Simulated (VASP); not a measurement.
# How long does r²SCAN take for Cs2NaLaCl6?

The system is a crystal of composition Cs2NaLaCl6. A relaxation of cell and atoms at the r²SCAN level (10 atoms, 4×4×4 k mesh) took 62 min in VASP, with 1 MPI rank on an Intel Xeon.

Starting cell: 10 atoms, space group Fm-3m, edges of 7.891 Å, angles of 60°, 34.74 Å³ per atom. Relaxations of cell and atoms, run with VASP 6.6.1. Settings: a 4×4×4 k mesh; no spin polarisation.
- LDA (plane waves to 500 eV with PAW (Cl, Cs_sv, La, Na_pv)): 9.4 min with 1 MPI rank on an Intel Xeon 6975P-C (Granite Rapids); relaxed volume 30.28 Å³/atom, gap 4.88 eV
- PBEsol (plane waves to 500 eV with PAW (Cl, Cs_sv, La, Na_pv)): 18 min with 1 MPI rank on an Intel Xeon; relaxed volume 32.46 Å³/atom, gap 4.99 eV
- r²SCAN (plane waves to 550 eV with PAW (Cl, Cs_sv, La, Na_pv)): 62 min with 1 MPI rank on an Intel Xeon; relaxed volume 33.24 Å³/atom, gap 5.39 eV

No ratio to LDA is drawn for r²SCAN, since the runs differ in hardware and settings. The time of r²SCAN includes a first relaxation with PBE, which took 2.3 min.

Each step of the r²SCAN run was launched with `mpirun -np 1 vasp_std > vasp.out`.

Times are wall-clock times, each measured once on a shared host, where other jobs can slow it. Gaps are read on the k mesh, which can miss the band edges. Results belong to these settings; their convergence is not shown here.
